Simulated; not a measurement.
# Timings for NH3Te: PBE, CCSD(T) and more

NH3Te has 5 atoms, and is taken here as neutral and with spin multiplicity 1. A run at the CCSD(T)/def2-TZVPP level (123 basis functions) finished in 6.0 s, on 2 threads of an Arm Neoverse V1. Every run below took under ten seconds.

Neighbour distances: N–Te 2.21 Å, N–H 1.01 Å. Single points, computed with an electronic-structure code. Settings: def2-TZVPP (123 functions); core potential. Each run used 2 threads of an Arm Neoverse V1.
- PBE-D4: 1.1 s; energy −324.51508 hartree
- r²SCAN-D4: 2.2 s; energy −324.65974 hartree
- B3LYP-D4: 1.3 s; energy −324.68968 hartree
- PBE0-D4: 1.3 s; energy −324.53750 hartree, HOMO–LUMO gap 3.55 eV
- ωB97M-V: 4.7 s; energy −324.53617 hartree
- CCSD(T) (5 frozen orbitals): 6.0 s; energy −323.90271 hartree, correlation energy −0.68735 hartree

At the same numerical settings on the same kind of machine, r²SCAN-D4 took about 2.1 times as long as PBE-D4, ωB97M-V about 4.5 times and CCSD(T) about 5.7 times.

The CCSD(T) run was launched with `dft run in.yaml --threads 2 --pin off --events-out ev --progress --plain --max-ram 4352MiB`.

Each time is the wall time of a single run on a host shared with other jobs, which makes it rough. The program was a development build of December 2026, and later builds may differ in speed. Unless noted, its times include a search for a lower state from other starts. Results belong to these settings; their convergence is not shown here.
